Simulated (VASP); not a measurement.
# CsGaCl2 at 3 levels of theory: results, times and hardware

The system is a periodic cell of composition CsGaCl2. A run at the r²SCAN level (8 atoms, 6×6×2 k mesh) finished in 38 min in VASP, with 1 MPI rank on an AMD EPYC (Zen 5).

Cell: 8 atoms, edges of 4.998, 4.978 and 15.426 Å, angles of 94.7°, 95.8° and 113.4°, 43.42 Å³ per atom. Single points with forces and stress, computed with VASP 6.6.1. Settings: a 6×6×2 k mesh; no spin polarisation.

| Method | Basis | Gap (eV) | Pressure (GPa) | Largest force (eV/Å) | Wall time | Hardware | Notes |
| --- | --- | --- | --- | --- | --- | --- | --- |
| PBE | PAW (Cl, Cs_sv, Ga_d), 520 eV | 3.20 | 0.0 | 0.024 | 15 min | 1 MPI rank, Intel Xeon | also fields on a grid |
| PBEsol | PAW (Cl, Cs_sv, Ga_d), 500 eV | 3.15 | −0.9 | 0.175 | 7.8 min | 1 MPI rank, Intel Xeon |  |
| r²SCAN | PAW (Cl, Cs_sv, Ga_d), 550 eV | 3.44 | −0.6 | 0.152 | 38 min | 1 MPI rank, AMD EPYC (Zen 5) |  |

No ratio to PBE is drawn for r²SCAN, since the runs differ in hardware and settings. The time of r²SCAN includes a first step with PBE, which took 9.3 min.

Each step of the r²SCAN run was launched with `mpirun -np 1 vasp_std > vasp.out`.

Each time is the wall time of a single run on a host shared with other jobs, which makes it rough. Gaps are read on the k mesh, which can miss the band edges. Results belong to these settings; their convergence is not shown here.
